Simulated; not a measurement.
# How long does CCSD(T) take for C4H10GeSi?

C4H10GeSi (SMILES C=[CH][GeH]([SiH3])[CH]=C) has 16 atoms, and is taken here as neutral and with spin multiplicity 1. A run at the CCSD(T)/def2-SVP level (156 basis functions) needed 77 s, on 2 threads of an Arm Neoverse V2.

Neighbour distances include: Ge–Si 2.39 Å, Ge–C 1.95 Å, C–C 1.34 Å, Ge–H 1.54 Å. Single points, run with an electronic-structure code. Each run used 2 threads of an Arm Neoverse V2.

| Method | Basis | Energy (hartree) | Correlation energy (hartree) | Wall time | Notes |
| --- | --- | --- | --- | --- | --- |
| MP2 | def2-TZVPP (354 functions) | −2522.64789 | −1.03610 | 22 s | 18 frozen orbitals |
| CCSD(T) | def2-SVP (156 functions) | −2522.04158 | −0.96970 | 77 s | 18 frozen orbitals |

No cost ratio is given, since the runs differ in settings.

Another geometry was used too. Neighbour distances include: Ge–Si 2.35 Å, Ge–C 1.96 Å, C–C 1.32 Å, Ge–H 1.52 Å. Single point, run with an electronic-structure code. Settings: def2-SVP (156 functions); no search from other starts. r²SCAN-D4 took 4.2 s on 2 threads of an Arm Neoverse V2. Result: energy −2524.27582 hartree, HOMO–LUMO gap 5.52 eV.

The CCSD(T)/def2-SVP run was launched with `dft run input.yaml --threads 2 --pin off --max-ram 5220MiB --events-out events.jsonl --progress --plain --runs-dir runs`.

Times are wall-clock times, each measured once on a shared host, where other jobs can slow it. The times of the program are those of a development build of December 2026. Unless noted, its times include a search for a lower state from other starts. The results hold for the settings shown, and need not be converged.
